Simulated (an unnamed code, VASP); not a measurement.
# Lu2YAs3: results and run times by method

The system is a crystal of composition Lu2YAs3. A relaxation of cell and atoms at the r²SCAN+rVV10 level (6 atoms, 4×4×6 k mesh) finished in 2.7 min in the unnamed code, on 2 threads of an Arm Neoverse V1.

Starting cell: 6 atoms, space group Cmmm, edges of 5.736, 5.736 and 4.523 Å, angles of 90°, 90° and 111.1°, 23.14 Å³ per atom. Relaxation of cell and atoms, run with the unnamed code. Settings: plane waves to 500 eV with PAW; a 4×4×6 k mesh; no spin polarisation. r²SCAN+rVV10 took 2.7 min on 2 threads of an Arm Neoverse V1. Result: relaxed volume 23.74 Å³/atom, no gap.

Another cell: 6 atoms, space group Cmmm, edges of 5.726, 5.726 and 4.534 Å, angles of 90°, 90° and 111.6°, 23.04 Å³ per atom. Single point with forces and stress, computed with VASP 6.6.1. Settings: plane waves to 520 eV with PAW (As, Lu, Y_sv); a 4×4×6 k mesh; no spin polarisation; PBEsol, with 1 MPI rank on an Intel Xeon Platinum 8259CL (Cascade Lake). Result: no gap, pressure 0.3 GPa, largest force 0.013 eV/Å.

The r²SCAN+rVV10 run was launched with `dft run input.yaml --threads 2 --pin off --max-ram 2211MiB --backend cpu --events-out ev --progress --plain --runs-dir out`.

Times are wall-clock times, each measured once on a shared host, where other jobs can slow it. The unnamed code was a development build of December 2026, and later builds may differ in speed. The results hold for the settings shown, and need not be converged.
